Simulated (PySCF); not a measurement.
# C5H11P: results and run times by method

C5H11P has 17 atoms, and is taken here as neutral and with spin multiplicity 1. An NMR calculation at the PBE0/pcSseg-1 level (164 basis functions) needed 20 s in PySCF, on 1 thread of an Arm Neoverse V2.

Neighbour distances: C–P 1.74 to 1.91 Å, C–C 1.47 to 1.53 Å, C–H 1.06 to 1.25 Å. No bond of normal length joins C5H10P and H, which come within 1.38 Å. TDDFT calculation with polarisability, computed with PySCF 2.14.0 (with in-house routines). Settings: def2-SVPD (212 functions); density fitting. ωB97X-D (5 singlets and 2 triplets) took 41 s on 1 thread of an Arm Neoverse V2. Result: lowest singlet excitation 6.10 eV, HOMO–LUMO gap 10.53 eV.

The geometry is the same as above. NMR calculation with field gradients, run with PySCF 2.14.0 (with in-house routines). Settings: pcSseg-1 (164 functions); density fitting. PBE0 took 20 s on 1 thread of an Arm Neoverse V2. Result: mean C shielding 141.7 ppm, mean H shielding 28.28 ppm, HOMO–LUMO gap 7.14 eV.

Each time is the wall time of a single run on a shared host, where other jobs can slow it. The results hold for the settings shown, and need not be converged.
